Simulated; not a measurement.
# The cost of calculations on CH11B2GaSi2

CH11B2GaSi2 has 17 atoms, and is taken here with a charge of +1 and with spin multiplicity 2. A run at the CCSD(T)/def2-TZVPP level (379 basis functions) took 3.2 min, on one NVIDIA H100 GPU and 2 threads of an AMD EPYC 7R13 (Zen 3). Every run below took under five minutes.

Neighbour distances include: Ga–Si 2.41 to 2.68 Å, Ga–B 2.20 to 2.57 Å, B–Si 2.01 Å, B–C 1.53 Å. Single points, computed with an electronic-structure code. Settings: unrestricted. Hardware for each run: one NVIDIA H100 GPU and 2 threads of an AMD EPYC 7R13 (Zen 3).

| Method | Basis | Energy (hartree) | Correlation energy (hartree) | Wall time | Notes |
| --- | --- | --- | --- | --- | --- |
| PBE-D4 | def2-TZVPP (379 functions) | −2597.23693 | – | 11 s |  |
| r²SCAN-D4 | def2-TZVPP (379 functions) | −2597.85082 | – | 6.5 s |  |
| B3LYP-D4 | def2-TZVPP (379 functions) | −2598.10202 | – | 8.0 s |  |
| PBE0-D4 | def2-TZVPP (379 functions) | −2597.35643 | – | 6.5 s |  |
| ωB97M-V | def2-TZVPP (379 functions) | −2597.73820 | – | 11 s |  |
| B2PLYP | def2-TZVPP (379 functions) | −2597.24804 | – | 8.5 s | 22 frozen orbitals |
| MP2 | def2-QZVPP (730 functions) | −2595.67058 | −1.13617 | 27 s | 22 frozen orbitals |
| CCSD(T) | def2-TZVPP (379 functions) | −2595.44050 | −0.96846 | 3.2 min | 22 frozen orbitals |

No ratio to PBE-D4/def2-TZVPP is drawn for the higher levels, because of different settings or searches for a lower state.

The CCSD(T)/def2-TZVPP run was launched with `dft run in.yaml --threads 2 --pin off --events-out ev --progress --plain --max-ram 22528MiB --backend cuda --devices 0, --max-vram 18GiB`.

Times are wall-clock times, each measured once on a shared host, where other jobs can slow it. Other jobs may have used the GPU too. The program was a development build of December 2026, and later builds may differ in speed. Unless noted, its times include a search for a lower state from other starts. Results belong to these settings; their convergence is not shown here.
